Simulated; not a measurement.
# CBF2 at 6 levels of theory: results, times and hardware

CBF2 has 4 atoms, and is taken here as neutral and with spin multiplicity 2. A run at the CCSD(T)/def2-TZVPP level (124 basis functions) needed 42 s, on 2 threads of an Arm Neoverse V2.

Neighbour distances: C–F 1.30 Å, B–C 1.55 Å. Single points, run with an electronic-structure code. Settings: def2-TZVPP (124 functions); unrestricted. Each one ran with 2 threads of an Arm Neoverse V2.
- PBE-D4: 7.5 s; energy −262.29302 hartree
- r²SCAN-D4: 12 s; energy −262.44709 hartree
- B3LYP-D4: 7.5 s; energy −262.57045 hartree
- PBE0-D4: 7.5 s; energy −262.29409 hartree
- ωB97M-V: 14 s; energy −262.49917 hartree
- CCSD(T) (4 frozen orbitals): 42 s; energy −262.11268 hartree, correlation energy −0.72971 hartree

No ratio to PBE-D4 is drawn for the higher levels, because of different settings or searches for a lower state. ⟨S²⟩ of the unrestricted determinant reaches 1.28, against 0.75 for a pure spin state. The T1 diagnostic reaches 0.066, so coupled cluster is less dependable here than usual.

The CCSD(T) run was launched with `dft run in.yaml --threads 2 --pin off --events-out ev --progress --plain --max-ram 4352MiB`.

Times are wall-clock times, each measured once on a host shared with other jobs, which makes it rough. The times of the program are those of a development build of December 2026. Unless noted, its times include a search for a lower state from other starts. The results hold for the settings shown, and need not be converged.
